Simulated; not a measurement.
How long does CCSD(T) take for CH5BClNSi?

CH5BClNSi (SMILES Cl[SiH]1BCN1) has 10 atoms, and is taken here as neutral and with spin multiplicity 1. A run at the CCSD(T)/def2-TZVPP level (247 basis functions) took 96 s, on 4 threads of an Arm Neoverse V2.

Neighbour distances include: Si–Cl 2.08 Å, Si–N 1.71 Å, B–Si 2.02 Å, C–N 1.47 Å. Single points, run with an electronic-structure code. Hardware for each run: 4 threads of an Arm Neoverse V2.

Method     Basis                       Energy (hartree)  Correlation energy (hartree)  HOMO–LUMO gap (eV)  Dipole (D)  Wall time  Notes
PBE-D4     def2-TZVPP (247 functions)  −870.00272        –                             2.60                2.34        2.5 s      also forces
r²SCAN-D4  def2-TZVPP (247 functions)  −870.36917        –                             3.16                2.36        4.6 s      also forces
PBE0-D4    def2-TZVPP (247 functions)  −870.08479        –                             4.92                –           2.9 s
ωB97M-V    def2-TZVPP (247 functions)  −870.40170        –                             9.22                2.32        11 s       also forces
ωB97X-V    def2-TZVPP (247 functions)  −870.35236        –                             9.55                –           7.5 s
B2PLYP     def2-TZVPP (247 functions)  −870.13894        –                             –                   –           5.5 s      13 frozen orbitals
MP2        def2-QZVPP (461 functions)  −869.29847        −0.83270                      –                   –           18 s       13 frozen orbitals
CCSD(T)    def2-TZVPP (247 functions)  −869.29672        −0.85837                      –                   –           96 s       13 frozen orbitals

With matching settings and hardware, r²SCAN-D4/def2-TZVPP took about 1.8 times as long as PBE-D4/def2-TZVPP, and ωB97M-V/def2-TZVPP about 4.4 times. No ratio to PBE-D4/def2-TZVPP is drawn for the other higher levels, since the runs differ in settings.

The CCSD(T)/def2-TZVPP run was launched with:
    dft run in.yaml --threads 4 --pin off --events-out ev --progress --plain --max-ram 10444MiB

Times are wall-clock times, each measured once on a host shared with other jobs, which makes it rough. The times of the program are those of a development build of December 2026. Unless noted, its times include a search for a lower state from other starts. Results belong to these settings; their convergence is not shown here.
